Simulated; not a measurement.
# What PBE0 and CCSD(T) cost for MgBH2OF

MgBH2OF has 6 atoms, and is taken here as neutral and with spin multiplicity 1. A run at the CCSD(T)/def2-TZVPP level (153 basis functions) finished in 52 s, on 2 threads of an Intel Xeon at 2.5 GHz (Skylake/Cascade Lake). Every run below took under a minute.

Neighbour distances include: Mg–F 2.14 Å, Mg–O 1.92 Å, Mg–B 2.43 Å, B–F 1.44 Å. Single points, computed with an electronic-structure code. Each one ran with 2 threads of an Intel Xeon at 2.5 GHz (Skylake/Cascade Lake).
- PBE0 (def2-TZVPD, 170 functions; also forces): 6.6 s; energy −401.10805 hartree, HOMO–LUMO gap 7.41 eV, dipole 0.58 D
- CCSD(T) (def2-TZVPP, 153 functions; 4 frozen orbitals): 52 s; energy −400.82797 hartree, correlation energy −0.83078 hartree

No ratio is drawn from the two times, since the runs differ in settings.

The CCSD(T)/def2-TZVPP run was launched with `dft run input.yaml --threads 2 --pin off --max-ram 4350MiB --events-out events.jsonl --progress --plain --runs-dir runs`.

Each time is the wall time of a single run on a shared host, where other jobs can slow it. The times of the program are those of a development build of December 2026. Unless noted, its times include a search for a lower state from other starts. Results belong to these settings; their convergence is not shown here.
